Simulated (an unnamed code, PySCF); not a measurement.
The cost of calculations on C3H8Si

C3H8Si has 12 atoms, and is taken here as neutral and with spin multiplicity 1. A run at the CCSD(T)/def2-TZVPP level (247 basis functions) took 5.6 min in the unnamed code, on 4 threads of an Intel Xeon at 2.5 GHz, building on an earlier run.

Neighbour distances: Si–C 1.87 to 1.88 Å, C–C 1.34 Å, Si–H 1.50 Å, C–H 1.10 Å. Single points, run with the unnamed code. Settings: no search from other starts; started from an earlier run.

Method     Basis                       Energy (hartree)  Correlation energy (hartree)  HOMO–LUMO gap (eV)  Wall time  Hardware                          Notes
LDA        def2-TZVP (178 functions)   −406.34520        –                             5.19                4.4 s      4 threads, Intel Xeon at 2.5 GHz
PBE-D4     def2-TZVP (178 functions)   −408.34153        –                             5.25                4.9 s      4 threads, Intel Xeon at 2.5 GHz
r²SCAN-D4  def2-TZVP (178 functions)   −408.55608        –                             5.68                7.0 s      4 threads, Intel Xeon at 2.5 GHz
HF         def2-TZVP (178 functions)   −407.23441        –                             13.34               3.7 s      4 threads, Intel Xeon at 2.5 GHz
HSE06-D4   def2-TZVP (178 functions)   −408.37606        –                             6.58                7.0 s      4 threads, Intel Xeon at 2.5 GHz
PBE0-D4    def2-TZVP (178 functions)   −408.39090        –                             7.37                2.9 s      2 threads, Arm Neoverse V1
ωB97M-V    def2-TZVP (178 functions)   −408.56199        –                             11.65               14 s       4 threads, Intel Xeon at 2.5 GHz
PBE-QIDH   def2-TZVP (178 functions)   −408.27370        –                             –                   13 s       4 threads, Intel Xeon at 2.5 GHz  8 frozen orbitals
MP2        def2-TZVP (178 functions)   −407.84382        −0.60940                      –                   7.0 s      4 threads, Intel Xeon at 2.5 GHz  8 frozen orbitals
RPA@PBE    def2-TZVP (178 functions)   −408.25618        −1.06545                      –                   9.1 s      4 threads, Intel Xeon at 2.5 GHz  8 frozen orbitals
CCSD(T)    def2-TZVP (178 functions)   −407.92618        −0.69177                      –                   42 s       2 threads, Arm Neoverse V1        8 frozen orbitals
CCSD(T)    def2-TZVPP (247 functions)  −407.94965        −0.71282                      –                   5.6 min    4 threads, Intel Xeon at 2.5 GHz  8 frozen orbitals

No ratio to PBE-D4/def2-TZVP is drawn for the higher levels, because of different hardware or settings or a start from an earlier run. MP2/def2-TZVP gives 88 % of the correlation energy of CCSD(T)/def2-TZVP.

Another geometry was used too. Neighbour distances: Si–C 1.88 to 1.90 Å, C–C 1.32 Å, Si–H 1.47 Å, C–H 1.08 to 1.09 Å. Single points with forces, run with PySCF 2.14.0. Settings: def2-SVP (100 functions). Each one ran with 1 thread of an Intel Xeon at 2.5 GHz (Skylake/Cascade Lake).

Method  Energy (hartree)  Correlation energy (hartree)  HOMO–LUMO gap (eV)  Dipole (D)  Notes
BP86    −408.44420        –                             5.53                0.62
HF      −407.00326        –                             14.04               0.51
PBE0    −408.15203        –                             7.71                0.57
MP2     −407.51642        −0.51317                      –                   –           8 frozen orbitals

The CCSD(T)/def2-TZVPP run was launched with:
    dft run in.yaml --threads 4 --pin off --events-out ev --progress --plain --max-ram 3916MiB

Times are wall-clock times, each measured once on a host shared with other jobs, which makes it rough. The times of the unnamed code are those of a development build of December 2026. The results hold for the settings shown, and need not be converged.
